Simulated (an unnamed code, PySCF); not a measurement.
# What CCSD(T) cost for C4H9Cl

C4H9Cl (SMILES CC(C)CCl) has 14 atoms, and is taken here as neutral and with spin multiplicity 1. A run at the CCSD(T)/def2-TZVPP level (292 basis functions) took 4.3 min in the unnamed code, on 4 threads of an Intel Xeon at 2.7 GHz.

Neighbour distances: C–Cl 1.79 Å, C–C 1.52 Å, C–H 1.09 to 1.10 Å. Single points, run with the unnamed code. Each run used 4 threads of an Intel Xeon at 2.7 GHz.

| Method | Basis | Energy (hartree) | Correlation energy (hartree) | HOMO–LUMO gap (eV) | Dipole (D) | Wall time | Notes |
| --- | --- | --- | --- | --- | --- | --- | --- |
| LDA | def2-TZVPP (292 functions) | −615.12882 | – | 6.54 | – | 2.4 s |  |
| revPBE-D4 | def2-TZVPP (292 functions) | −618.02349 | – | 6.68 | – | 3.1 s |  |
| B97M-V | def2-TZVPP (292 functions) | −618.01217 | – | 7.30 | – | 10 s |  |
| r²SCAN-D4 | def2-TZVPP (292 functions) | −617.99625 | – | 7.34 | 2.10 | 6.5 s | also forces |
| HSE06-D4 | def2-TZVPP (292 functions) | −617.76781 | – | 8.24 | – | 5.5 s |  |
| PBE0-D4 | def2-TZVPP (292 functions) | −617.78652 | – | 9.03 | – | 4.6 s |  |
| r²SCAN0-D4 | def2-TZVPP (292 functions) | −617.98324 | – | 9.54 | – | 7.0 s |  |
| PBE-QIDH | def2-TZVPP (292 functions) | −617.67646 | – | – | – | 8.5 s | 9 frozen orbitals |
| MP2 | def2-QZVPP (568 functions) | −617.27287 | −0.96238 | – | – | 47 s | 9 frozen orbitals |
| RPA@PBE | def2-TZVPP (292 functions) | −617.75146 | −1.51015 | – | – | 8.5 s | 9 frozen orbitals |
| CCSD(T) | def2-TZVPP (292 functions) | −617.28752 | −0.99727 | – | – | 4.3 min | 9 frozen orbitals |

On like hardware and at like settings, PBE-QIDH/def2-TZVPP took about 3.6 times as long as LDA/def2-TZVPP, RPA@PBE/def2-TZVPP about 3.6 times and CCSD(T)/def2-TZVPP about 110 times. No ratio to LDA/def2-TZVPP is drawn for r²SCAN-D4/def2-TZVPP or MP2/def2-QZVPP, since the runs differ in settings.

Another geometry was used too. Neighbour distances: C–Cl 1.78 Å, C–C 1.52 to 1.53 Å, C–H 1.09 to 1.10 Å. Single points, run with PySCF 2.14.0. Settings: def2-SVP (119 functions).

| Method | Energy (hartree) | Correlation energy (hartree) | HOMO–LUMO gap (eV) | Dipole (D) | Notes |
| --- | --- | --- | --- | --- | --- |
| PBE | −617.36885 | – | 6.89 | 1.80 |  |
| TPSS | −617.84306 | – | 7.29 | 1.92 |  |
| ωB97M-V | −617.66579 | – | 13.47 | 1.84 |  |
| B2PLYP | −617.44616 | – | – | – | 9 frozen orbitals |
| CCSD(T) | −616.76401 | −0.80419 | – | – | 9 frozen orbitals |

The CCSD(T)/def2-TZVPP run was launched with `dft run in.yaml --threads 4 --pin off --events-out ev --progress --plain --max-ram 10444MiB`.

Each time is the wall time of a single run on a shared host, where other jobs can slow it. The times of the unnamed code are those of a development build of December 2026. Unless noted, its times include a search for a lower state from other starts. The results hold for the settings shown, and need not be converged.
